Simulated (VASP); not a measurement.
# MgSb: results and run times by method

The system is a crystal of composition MgSb. A run at the HSE06 level (4 atoms, 2×3×2 k mesh) took 2.6 min in VASP, with 1 MPI rank on an AMD EPYC 7R13 (Zen 3). Every run below took under five minutes.

Cell: 4 atoms, space group Pmma, edges of 5.620, 3.131 and 5.625 Å, angles of 90°, 24.74 Å³ per atom. Single points with forces and stress, run with VASP 6.6.1. Settings: plane waves to 520 eV with PAW (Mg, Sb); no spin polarisation.

| Method | k mesh | Gap (eV) | Pressure (GPa) | Largest force (eV/Å) | Wall time | Hardware | Notes |
| --- | --- | --- | --- | --- | --- | --- | --- |
| PBE | 8×14×8 | none | −0.2 | 0.026 | 2.4 min | 1 MPI rank, Intel Xeon Platinum 8259CL (Cascade Lake) |  |
| PBEsol | 2×3×2 | none | −2.8 | 0.041 | 7.7 s | 1 MPI rank, AMD EPYC 9R45 (Zen 5) |  |
| HSE06 | 2×3×2 | none | −2.9 | 0.071 | 2.6 min | 1 MPI rank, AMD EPYC 7R13 (Zen 3) | also fields on a grid |

No ratio to PBE is drawn for HSE06, since the runs differ in hardware and settings. The time of HSE06 includes a first step with PBE, which took 8.6 s. A busy host probably lengthened the run of HSE06.

Each step of the HSE06 run was launched with `mpirun -np 1 vasp_std > vasp.out`.

Each time is the wall time of a single run on a host shared with other jobs, which makes it rough. The 2×3×2 mesh is coarse, and a denser one would cost more. Results belong to these settings; their convergence is not shown here.
